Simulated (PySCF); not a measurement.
# How long does B3LYP take for C2H7BF2O?

C2H7BF2O (SMILES [BH3-][O+](C)C(F)F) has 13 atoms, and is taken here as neutral and with spin multiplicity 1. An NMR calculation at the B3LYP/pcSseg-1 level (137 basis functions) took 11 s in PySCF, on 1 thread of an Arm Neoverse V1.

Neighbour distances include: C–F 1.32 to 1.33 Å, C–O 1.39 to 1.43 Å, B–O 1.72 Å, C–H 1.09 to 1.10 Å. NMR calculations, computed with PySCF 2.14.0 (with in-house routines). Settings: pcSseg-1 (137 functions); density fitting. Each one ran with 1 thread of an Arm Neoverse V1.
- B97-D: 17 s; mean C shielding 86.5 ppm, mean H shielding 27.50 ppm, HOMO–LUMO gap 6.82 eV
- PBE: 17 s; mean C shielding 85.2 ppm, mean H shielding 27.23 ppm, HOMO–LUMO gap 6.66 eV
- B3LYP: 11 s; mean C shielding 86.2 ppm, mean H shielding 27.51 ppm, HOMO–LUMO gap 8.39 eV
- PBE0: 11 s; mean C shielding 92.7 ppm, mean H shielding 27.37 ppm, HOMO–LUMO gap 8.95 eV
- ωB97X-D: 15 s; mean C shielding 92.8 ppm, mean H shielding 27.52 ppm, HOMO–LUMO gap 12.77 eV

On like hardware and at like settings, PBE0 took about 0.66 times as long as PBE. A ratio under one can come from fewer iterations or a quieter host.

Each time is the wall time of a single run on a host shared with other jobs, which makes it rough. Results belong to these settings; their convergence is not shown here.
